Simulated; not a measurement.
# How long does HSE06 take for Ga32As31Te?

The system is a supercell of composition Ga32As31Te. A run at the HSE06 level (64 atoms, 1×1×1 shifted k mesh) finished in 91 s, on one NVIDIA GB200 GPU and 8 threads of an Arm Neoverse V2. Every run below took under five minutes.

Cell: 64 atoms, edges of 11.320 Å, angles of 90°, 22.67 Å³ per atom. Single points with forces, populations and analysis of states, run with an electronic-structure code. Settings: a 1×1×1 shifted k mesh; spin-polarised; symmetry off. Each run used one NVIDIA GB200 GPU and 8 threads of an Arm Neoverse V2.

| Method | Basis | Gap (eV) | Largest force (eV/Å) | Net moment (μB) | Wall time |
| --- | --- | --- | --- | --- | --- |
| r²SCAN | PAW, 500 eV | 0.09 | 0.037 | 0.98 | 8.9 s |
| HSE06 | PAW, 420 eV | – | 0.031 | – | 91 s |

No ratio is drawn from the two times, since the runs differ in settings. At one k point in this cell, the results of HSE06 may be off.

The HSE06 run was launched with `dft run in.yaml --threads 8 --pin off --max-ram 118750MiB --runs-dir r --events-out ev --progress --plain --backend cuda --devices 0, --max-vram 170GiB`.

Each time is the wall time of a single run on a host shared with other jobs, which makes it rough. Other jobs may have used the GPU too. The program was a development build of December 2026, and later builds may differ in speed. With spin, its times can include a search for a lower state. Gaps lie between the cell's highest filled and lowest empty level on the k mesh. Results belong to these settings; their convergence is not shown here.
